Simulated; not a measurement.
# C32H24F6S6: results and run times by method

C32H24F6S6 has 68 atoms, and is taken here with a charge of −1 and with spin multiplicity 2. A run at the PBE0-D4/def2-SVP level (760 basis functions) finished in 15 s, on one NVIDIA H100 GPU and 4 threads of an AMD EPYC 7R13 (Zen 3). Every run below took under a minute.

Neighbour distances: C–S 1.73 to 1.75 Å, C–F 1.35 to 1.36 Å, C–C 1.38 to 1.50 Å, C–H 1.10 to 1.11 Å. Single points, computed with an electronic-structure code. Settings: def2-SVP (760 functions); unrestricted; no search from other starts; density fitting. Each one ran with one NVIDIA H100 GPU and 4 threads of an AMD EPYC 7R13 (Zen 3).
- PBE-D4 (started from an earlier run): 11 s; energy −4217.08890 hartree
- PBE0-D4: 15 s; energy −4217.35954 hartree

No ratio is drawn from the two times, since the runs differ in settings.

The PBE0-D4 run was launched with `dft run in.yaml --threads 4 --pin off --events-out ev --progress --plain --max-ram 66560MiB --backend cuda --devices 0, --max-vram 37GiB`.

Times are wall-clock times, each measured once on a shared host, where other jobs can slow it. Other jobs may have used the GPU too. The program was a development build of December 2026, and later builds may differ in speed. Results belong to these settings; their convergence is not shown here.
